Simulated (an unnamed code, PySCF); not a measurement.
# C3H12BN: results and run times by method

C3H12BN (SMILES [BH3-][NH2+]C(C)C) has 17 atoms, and is taken here as neutral and with spin multiplicity 1. A run at the MP2/def2-TZVPP level (323 basis functions) needed 9.9 s in the unnamed code, on 2 threads of an Arm Neoverse V2.

Neighbour distances include: C–N 1.48 Å, C–C 1.52 Å, B–N 1.63 Å, N–H 1.02 Å. Single points, run with the unnamed code. Each run used 2 threads of an Arm Neoverse V2.

| Method | Basis | Energy (hartree) | Correlation energy (hartree) | Wall time | Notes |
| --- | --- | --- | --- | --- | --- |
| MP2 | def2-TZVPP (323 functions) | −200.68647 | −0.89033 | 9.9 s | 5 frozen orbitals |
| CCSD(T) | def2-SVP (130 functions) | −200.40257 | −0.82541 | 25 s | 5 frozen orbitals |

No ratio is drawn from the two times, since the runs differ in settings.

Another geometry was used too. Neighbour distances include: C–N 1.48 Å, B–N 1.63 Å, C–C 1.52 Å, N–H 1.02 Å. NMR calculation, computed with PySCF 2.14.0 (with in-house routines). Settings: pcSseg-2 (348 functions); density fitting; CAM-B3LYP. Result: mean C shielding 148.2 ppm, mean H shielding 29.58 ppm, HOMO–LUMO gap 9.68 eV.

Another geometry was used too. Neighbour distances include: C–N 1.48 Å, C–C 1.52 Å, B–N 1.66 Å, N–H 1.02 Å. Single point, run with the unnamed code. Settings: def2-SVP (130 functions); no search from other starts. r²SCAN-D4 took 2.5 s on 2 threads of an Arm Neoverse V2. Result: energy −200.86618 hartree, HOMO–LUMO gap 7.09 eV.

The MP2/def2-TZVPP run was launched with `dft run input.yaml --threads 2 --pin off --max-ram 6090MiB --events-out events.jsonl --progress --plain --runs-dir runs`.

Times are wall-clock times, each measured once on a shared host, where other jobs can slow it. The times of the unnamed code are those of a development build of December 2026. Unless noted, its times include a search for a lower state from other starts. Results belong to these settings; their convergence is not shown here.
